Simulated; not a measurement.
The cost of calculations on BSiNH6

BSiNH6 has 9 atoms, and is taken here as neutral and with spin multiplicity 1. A run at the CCSD(T)/def2-TZVPP level (188 basis functions) took 39 s, on 2 threads of an Arm Neoverse V1. Every run below took under a minute.

Neighbour distances: B–Si 2.05 Å, B–N 1.63 Å, Si–H 1.49 to 1.52 Å, N–H 1.01 to 1.03 Å. Single points, computed with an electronic-structure code. Settings: def2-TZVPP (188 functions). Each run used 2 threads of an Arm Neoverse V1.

Method     Energy (hartree)  Correlation energy (hartree)  HOMO–LUMO gap (eV)  Wall time  Notes
PBE-D4     −372.34370        –                             –                   1.8 s
r²SCAN-D4  −372.52675        –                             –                   3.8 s
B3LYP-D4   −372.64983        –                             –                   2.5 s
PBE0-D4    −372.38356        –                             2.74                2.5 s
ωB97M-V    −372.53491        –                             –                   9.0 s
CCSD(T)    −371.98296        −0.51725                      –                   39 s       7 frozen orbitals

At the same numerical settings on the same kind of machine, r²SCAN-D4 took about 2.1 times as long as PBE-D4, ωB97M-V about 5.1 times and CCSD(T) about 22 times.

The CCSD(T) run was launched with:
    dft run in.yaml --threads 2 --pin off --events-out ev --progress --plain --max-ram 4352MiB

Each time is the wall time of a single run on a host shared with other jobs, which makes it rough. The program was a development build of December 2026, and later builds may differ in speed. Unless noted, its times include a search for a lower state from other starts. The results hold for the settings shown, and need not be converged.
